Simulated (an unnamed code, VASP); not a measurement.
# The cost of calculations on Na4Mg4Se4Cl4

The system is an interface cell of composition Na4Mg4Se4Cl4. A run at the HSE06 level (16 atoms, 6×6×1 k mesh) finished in 55 s in the unnamed code, on 4 threads of an Intel Xeon 6975P-C (Granite Rapids).

Cell: 16 atoms, edges of 3.895, 3.895 and 22.482 Å, angles of 90°. Single points with fields on a grid, computed with the unnamed code. Settings: no spin polarisation. Hardware for each run: 4 threads of an Intel Xeon 6975P-C (Granite Rapids).
- r²SCAN (plane waves to 500 eV with PAW (an earlier set); 6×6×2 mesh; also forces): 14 s; gap 2.91 eV, largest force 0.017 eV/Å
- HSE06 (plane waves to 420 eV with PAW (an earlier set); 6×6×1 mesh): 55 s; gap 3.12 eV

No cost ratio is given, since the runs differ in settings.

The cell is the same as above. Single points with forces and stress, run with VASP 6.6.1. Settings: a 6×6×2 k mesh; no spin polarisation. Hardware for each run: 1 MPI rank on an AMD EPYC (Zen 5).
- PBE (plane waves to 520 eV with PAW (Cl, Mg, Na_pv, Se)): gap 2.23 eV, largest force 0.007 eV/Å
- r²SCAN (plane waves to 580 eV with PAW (Cl, Mg, Na_pv, Se)): gap 2.87 eV, largest force 0.025 eV/Å

The HSE06 run was launched with `dft run input.yaml --threads 4 --pin off --max-ram 12288MiB --backend cpu --events-out ev --progress --plain --runs-dir out`.

Each time is the wall time of a single run on a shared host, where other jobs can slow it. The unnamed code was a development build of December 2026, and later builds may differ in speed. Gaps lie between the cell's highest filled and lowest empty level on the k mesh. The results hold for the settings shown, and need not be converged.
